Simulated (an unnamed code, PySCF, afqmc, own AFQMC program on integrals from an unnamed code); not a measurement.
The cost of calculations on O2

O2 has 2 atoms, and is taken here with a charge of +1 and with spin multiplicity 4, which need not be its ground state. A run at the CCSD(T)/def2-QZVPP level (114 basis functions) finished in 6.5 s in the unnamed code, on 4 threads of an Intel Xeon Platinum 8375C (Ice Lake).

Neighbour distances: O–O 1.19 Å. Single points, run with the unnamed code.

Method         Basis                       Energy (hartree)  Correlation energy (hartree)  Wall time  Hardware                                            Notes
PBE            6-31G (18 functions)        −149.48345        –                             0.72 s     1 thread, Arm Neoverse V1                           unrestricted
r²SCAN         6-31G (18 functions)        −149.56509        –                             1.1 s      1 thread, Arm Neoverse V1                           unrestricted
HF             6-31G (18 functions)        −148.99741        –                             0.12 s     1 thread, Arm Neoverse V1                           unrestricted
B3LYP          6-31G (18 functions)        −149.62741        –                             0.36 s     1 thread, Arm Neoverse V1                           unrestricted
PBE0           6-31G (18 functions)        −149.47924        –                             0.33 s     1 thread, Arm Neoverse V1                           unrestricted
ωB97M-V        6-31G (18 functions)        −149.59161        –                             1.4 s      1 thread, Arm Neoverse V1                           unrestricted
B2PLYP         6-31G (18 functions)        −149.47757        –                             0.45 s     1 thread, Arm Neoverse V1                           2 frozen orbitals; unrestricted
RPA@PBE        6-31G (18 functions)        −149.26453        −0.27906                      1.2 s      1 thread, Arm Neoverse V1                           2 frozen orbitals; unrestricted
MRCISD+Q(7,5)  6-31G (18 functions)        −149.16936        –                             0.66 s     1 thread, Arm Neoverse V1                           frozen core; restricted open-shell
CCSD(T)        6-31G (18 functions)        −149.16985        −0.17244                      0.48 s     1 thread, Arm Neoverse V1                           2 frozen orbitals; unrestricted; also forces
CCSD(T)        def2-QZVPP (114 functions)  −149.55367        −0.39105                      6.5 s      4 threads, Intel Xeon Platinum 8375C (Ice Lake)     2 frozen orbitals; unrestricted
CCSDT(Q)       6-31G (18 functions)        −149.17100        −0.17359                      3.0 s      1 thread, Arm Neoverse V1                           2 frozen orbitals; unrestricted
CCSDTQ         6-31G (18 functions)        −149.17106        −0.17364                      39 s       1 thread, Arm Neoverse V1                           2 frozen orbitals; unrestricted
CCSDTQ         cc-pVDZ (28 functions)      −149.38306        −0.28636                      41 s       1 × NVIDIA H100 + 2 threads, AMD EPYC 7R13 (Zen 3)  2 frozen orbitals; unrestricted
full CI        6-31G (18 functions)        −149.17102        –                             79 s       1 thread, Arm Neoverse V1                           2 frozen orbitals; restricted open-shell

No ratio to PBE/6-31G is drawn for the higher levels, because of different hardware or settings or searches for a lower state. CCSDTQ/6-31G lies 1.21 millihartree below CCSD(T)/6-31G. A busy host probably lengthened the run of CCSDTQ/cc-pVDZ.

Another geometry was used too. Neighbour distances: O–O 1.08 Å. The geometry need not be a minimum. Single point, run with afqmc (an in-house AFQMC program). Settings: 6-31G (18 functions); unrestricted; 11 correlated electrons; integrals made beforehand. AFQMC/CISD (phaseless, with the CISD trial state; statistical error 0.09 millihartree) result: energy −149.07174 hartree.

Neighbour distances: O–O 1.19 Å. Single points, computed with PySCF 2.14.0 (with in-house routines). Settings: unrestricted.

Method        Basis                        Energy (hartree)  Correlation energy (hartree)  Notes
OPBE          6-31G (18 functions)         −149.56454        –                             density fitting
HF            aug-cc-pVTZ (92 functions)   −149.04606        –                             density fitting
B3LYP-D3(BJ)  ma-def2-TZVP (70 functions)  −149.76076        –                             density fitting
MP2           aug-cc-pVTZ (92 functions)   −149.44135        −0.39520                      2 frozen orbitals
CCSD(T)       aug-cc-pVTZ (92 functions)   −149.46829        −0.42214                      2 frozen orbitals

No ratio to OPBE/6-31G is drawn for B3LYP-D3(BJ)/ma-def2-TZVP, MP2/aug-cc-pVTZ or CCSD(T)/aug-cc-pVTZ, since the runs differ in hardware and settings. MP2/aug-cc-pVTZ gives 94 % of the correlation energy of CCSD(T)/aug-cc-pVTZ.

Neighbour distances at the start: O–O 1.35 Å. Geometry optimisations, computed with the unnamed code. Settings: def2-TZVPP (62 functions); unrestricted. Hardware for each run: 1 thread of an Intel Xeon at 2.5 GHz (Skylake/Cascade Lake).

Method     Energy (hartree)  Wall time  Notes
PBE-D4     −149.65404        9.7 s
r²SCAN-D4  −149.73783        18 s
B3LYP-D4   −149.79393        8.7 s
B2PLYP     −149.70550        26 s       2 frozen orbitals

No ratio to PBE-D4 is drawn for r²SCAN-D4, B3LYP-D4 or B2PLYP, because of possibly different numbers of steps.

The CCSD(T)/def2-QZVPP run was launched with:
    dft run in.yaml --threads 4 --pin off --events-out ev --progress --plain --max-ram 9574MiB

Times are wall-clock times, each measured once on a host shared with other jobs, which makes it rough. Other jobs may have used the GPU too. The unnamed code was a development build of December 2026, and later builds may differ in speed. Unless noted, its times include a search for a lower state from other starts. Results belong to these settings; their convergence is not shown here.
